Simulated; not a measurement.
# The cost of calculations on Be5Te4

Be5Te4 has 9 atoms, and is taken here as neutral and with spin multiplicity 1. A run at the CCSD(T)/def2-SVP level (149 basis functions) needed 1.9 min, on 4 threads of an AMD EPYC 7B13 (Zen 3), building on an earlier run. Every run below took under five minutes.

Neighbour distances: Be–Te 2.18 to 2.43 Å, Be–Be 2.15 to 2.31 Å. Single points, computed with an electronic-structure code. Settings: no search from other starts; core potential; started from an earlier run. Each one ran with 4 threads of an AMD EPYC 7B13 (Zen 3).

| Method | Basis | Energy (hartree) | Correlation energy (hartree) | HOMO–LUMO gap (eV) | Dipole (D) | Wall time | Notes |
| --- | --- | --- | --- | --- | --- | --- | --- |
| PBE-D4 | def2-TZVP (295 functions) | −1145.98688 | – | 1.10 | 1.94 | 7.0 s | also forces |
| r²SCAN-D4 | def2-TZVP (295 functions) | −1146.52242 | – | 1.40 | – | 11 s |  |
| B3LYP-D4 | def2-TZVP (295 functions) | −1146.52700 | – | 2.29 | – | 14 s |  |
| HSE06-D4 | def2-TZVP (295 functions) | −1146.07519 | – | 1.84 | – | 15 s |  |
| PBE0-D4 | def2-TZVP (295 functions) | −1146.08908 | – | 2.56 | – | 15 s |  |
| MP2 | def2-TZVP (295 functions) | −1143.69019 | −2.22753 | – | – | 19 s | 16 frozen orbitals |
| CCSD(T) | def2-SVP (149 functions) | −1142.03450 | −0.69527 | – | – | 1.9 min | 16 frozen orbitals |

No ratio to PBE-D4/def2-TZVP is drawn for the higher levels, since the runs differ in settings.

The CCSD(T)/def2-SVP run was launched with `dft run in.yaml --threads 4 --pin off --events-out ev --progress --plain --max-ram 4787MiB`.

Each time is the wall time of a single run on a host shared with other jobs, which makes it rough. The program was a development build of December 2026, and later builds may differ in speed. The results hold for the settings shown, and need not be converged.
